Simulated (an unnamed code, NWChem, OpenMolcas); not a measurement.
# CH3F2Si: results and run times by method

CH3F2Si has 7 atoms, and is taken here with a charge of −1 and with spin multiplicity 1.

Neighbour distances: Si–F 1.70 Å, Si–C 1.96 Å, C–H 1.11 Å. Single points, computed with the unnamed code. Settings: def2-TZVP (148 functions). Each run used 1 thread of an Intel Xeon 6975P-C (Granite Rapids).

| Method | Energy (hartree) | Correlation energy (hartree) | Wall time | Notes |
| --- | --- | --- | --- | --- |
| PBE | −528.95162 | – | 1.5 s |  |
| r²SCAN | −529.21219 | – | 2.8 s |  |
| HF | −527.65617 | – | 1.1 s |  |
| B3LYP | −529.37469 | – | 2.0 s |  |
| PBE0-D4 | −528.98633 | – | 1.8 s |  |
| ωB97M-V | −529.25904 | – | 5.4 s |  |
| B2PLYP | −529.08295 | – | 3.9 s | 8 frozen orbitals |
| MP2 | −528.45414 | −0.79797 | 2.1 s | 8 frozen orbitals |
| RPA@PBE | −528.85512 | −1.25051 | 3.3 s | 8 frozen orbitals |

At the same numerical settings on the same kind of machine, ωB97M-V took about 3.6 times as long as PBE, B2PLYP about 2.6 times and RPA@PBE about 2.2 times. No ratio to PBE is drawn for PBE0-D4 or MP2, since the runs differ in settings.

Another geometry was used too. Neighbour distances: Si–F 1.60 Å, Si–C 1.86 Å, C–H 1.09 Å. Single points, computed with OpenMolcas 26.06. Settings: 6-311+G** (114 functions). Each one ran with 1 thread of an Intel Xeon Platinum 8375C (Ice Lake).

| Method | Energy (hartree) | Correlation energy (hartree) | HOMO–LUMO gap (eV) | Notes |
| --- | --- | --- | --- | --- |
| PBE | −528.89370 | – | 1.71 |  |
| r²SCAN | −529.15152 | – | 2.10 |  |
| HF | −527.59119 | – | 6.10 |  |
| B3LYP | −529.31531 | – | 2.63 |  |
| B2PLYP | −528.98326 | – | – | 8 frozen orbitals |
| MP2 | −528.26376 | −0.67257 | – | 8 frozen orbitals |
| CCSD(T) | −528.30630 | −0.71511 | – | 8 frozen orbitals; Cholesky decomposition |

The highest filled level lies above zero in at least one run, where the extra charge is then held only by the finite basis.

The geometry is the same as just above. Single points, run with NWChem 7.3.0. Settings: 6-311+G** (114 functions). Hardware for each run: 1 thread of an AMD EPYC 9R45 (Zen 5).

| Method | Energy (hartree) | Correlation energy (hartree) | HOMO–LUMO gap (eV) | Notes |
| --- | --- | --- | --- | --- |
| PBE | −528.89370 | – | 1.71 |  |
| HF | −527.59119 | – | 6.10 |  |
| PBE0 | −528.92218 | – | 2.90 |  |
| MP2 | −528.26376 | −0.67257 | – | 8 frozen orbitals |

On like hardware and at like settings, PBE0 took about as long as PBE. No ratio to PBE is drawn for MP2, since the runs differ in settings. The highest filled level lies above zero in at least one run, where the extra charge is then held only by the finite basis.

The CCSD(T)/6-311+G** run was launched with `pymolcas test.inp > test.log`.

Times are wall-clock times, each measured once on a host shared with other jobs, which makes it rough. The times of the unnamed code are those of a development build of December 2026. Unless noted, its times include a search for a lower state from other starts. The results hold for the settings shown, and need not be converged.
